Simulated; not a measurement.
# C3H3Mg: results and run times by method

C3H3Mg has 7 atoms, and is taken here with a charge of −1 and with spin multiplicity 1. A run at the r²SCAN-D4/def2-SVPD level (105 basis functions) took 3.6 s, on 2 threads of an Intel Xeon at 2.5 GHz (Skylake/Cascade Lake). Every run below took under ten seconds.

Neighbour distances: Mg–C 2.06 Å, C–C 1.26 to 1.35 Å, C–H 1.09 Å. No bond of normal length joins C3H2Mg and H, which come within 2.23 Å. Single points, computed with an electronic-structure code. Each one ran with 2 threads of an Intel Xeon at 2.5 GHz (Skylake/Cascade Lake).

| Method | Basis | Energy (hartree) | HOMO–LUMO gap (eV) | Wall time | Notes |
| --- | --- | --- | --- | --- | --- |
| r²SCAN-D4 | def2-SVPD (105 functions) | −315.82791 | 0.83 | 3.6 s | no search from other starts |
| HF | STO-3G (27 functions) | −310.61382 | – | 0.37 s |  |

No ratio is drawn from the two times, since the runs differ in settings. The highest filled level lies above zero in at least one run, where the extra charge is then held only by the finite basis.

The r²SCAN-D4/def2-SVPD run was launched with `dft run input.yaml --threads 2 --pin off --max-ram 4350MiB --events-out events.jsonl --progress --plain --runs-dir runs`.

Times are wall-clock times, each measured once on a shared host, where other jobs can slow it. The program was a development build of December 2026, and later builds may differ in speed. Unless noted, its times include a search for a lower state from other starts. Results belong to these settings; their convergence is not shown here.
